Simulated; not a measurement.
# C2H6InLiO at 2 levels of theory: results, times and hardware

C2H6InLiO has 11 atoms, and is taken here as neutral and with spin multiplicity 1. A run at the CCSD(T)/def2-SVP level (107 basis functions) finished in 17 s, on 2 threads of an Arm Neoverse V1. Every run below took under a minute.

Neighbour distances include: In–C 2.54 Å, Li–In 2.89 Å, C–O 1.48 Å, C–C 1.52 Å. Single points, run with an electronic-structure code. Settings: core potential. Each run used 2 threads of an Arm Neoverse V1.

| Method | Basis | Energy (hartree) | Correlation energy (hartree) | Wall time | Notes |
| --- | --- | --- | --- | --- | --- |
| MP2 | def2-TZVPP (246 functions) | −351.73713 | −0.92909 | 8.7 s | 7 frozen orbitals |
| CCSD(T) | def2-SVP (107 functions) | −351.26170 | −0.64094 | 17 s | 7 frozen orbitals |

No cost ratio is given, since the runs differ in settings.

The CCSD(T)/def2-SVP run was launched with `dft run input.yaml --threads 2 --pin off --max-ram 4350MiB --events-out events.jsonl --progress --plain --runs-dir runs`.

Times are wall-clock times, each measured once on a shared host, where other jobs can slow it. The program was a development build of December 2026, and later builds may differ in speed. Unless noted, its times include a search for a lower state from other starts. The results hold for the settings shown, and need not be converged.
